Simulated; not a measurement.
# C26H26O4Si2 at 3 levels of theory: results, times and hardware

C26H26O4Si2 (SMILES C[Si](C)(C)C#Cc1ccc(-c2ccc(-c3ccc(-c4ccc(C#C[Si](C)(C)C)o4)o3)o2)o1) has 58 atoms, and is taken here as neutral and with spin multiplicity 1. A run at the PBE0-D4/def2-TZVP level (1160 basis functions) finished in 12 s, on one NVIDIA H100 GPU and 2 threads of an AMD EPYC 7R13 (Zen 3), building on an earlier run. Every run below took under a minute.

Neighbour distances: Si–C 1.85 to 1.89 Å, C–O 1.36 to 1.38 Å, C–C 1.24 to 1.43 Å, C–H 1.09 to 1.11 Å. Single points, run with an electronic-structure code. Settings: def2-TZVP (1160 functions); no search from other starts; density fitting; started from an earlier run. Each one ran with one NVIDIA H100 GPU and 2 threads of an AMD EPYC 7R13 (Zen 3).
- PBE-D4: 14 s; energy −1884.90965 hartree, HOMO–LUMO gap 1.84 eV
- r²SCAN-D4 (also forces): 17 s; energy −1885.99313 hartree, HOMO–LUMO gap 1.96 eV
- PBE0-D4: 12 s; energy −1885.02636 hartree, HOMO–LUMO gap 3.16 eV

No ratio to PBE-D4 is drawn for r²SCAN-D4 or PBE0-D4, because of different settings or a start from an earlier run.

The PBE0-D4 run was launched with `dft run in.yaml --threads 2 --pin off --events-out ev --progress --plain --max-ram 32768MiB --backend cuda --devices 0, --max-vram 18GiB`.

Times are wall-clock times, each measured once on a shared host, where other jobs can slow it. Other jobs may have used the GPU too. The times of the program are those of a development build of December 2026. Results belong to these settings; their convergence is not shown here.
